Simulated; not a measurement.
Timings for Tl3ICl2: PBE and r²SCAN

The system is a crystal of composition Tl3ICl2. A run at the r²SCAN level (6 atoms, 6×6×4 k mesh) finished in 53 s, on 1 thread of an Intel Xeon at 2.5 GHz (Skylake/Cascade Lake).

Cell: 6 atoms, space group P-3m1, edges of 4.752, 4.752 and 11.663 Å, angles of 90°, 90° and 120°, 38.01 Å³ per atom. Single points, computed with an electronic-structure code. Settings: a 6×6×4 k mesh; no spin polarisation. Each one ran with 1 thread of an Intel Xeon at 2.5 GHz (Skylake/Cascade Lake).

Method  Basis        Gap (eV)  Pressure (GPa)  Largest force (eV/Å)  Wall time  Notes
PBE     PAW, 420 eV  2.28      –               –                     37 s       started from an earlier run; also analysis of states
r²SCAN  PAW, 500 eV  2.59      −0.7            0.048                 53 s       also forces and stress

No ratio is drawn from the two times, since the runs differ in settings.

The r²SCAN run was launched with:
    dft run input.yaml --threads 1 --pin off --max-ram 2560MiB --backend cpu --events-out ev --progress --plain --runs-dir out

Each time is the wall time of a single run on a shared host, where other jobs can slow it. The program was a development build of December 2026, and later builds may differ in speed. Gaps are read on the k mesh, which can miss the band edges. Results belong to these settings; their convergence is not shown here.
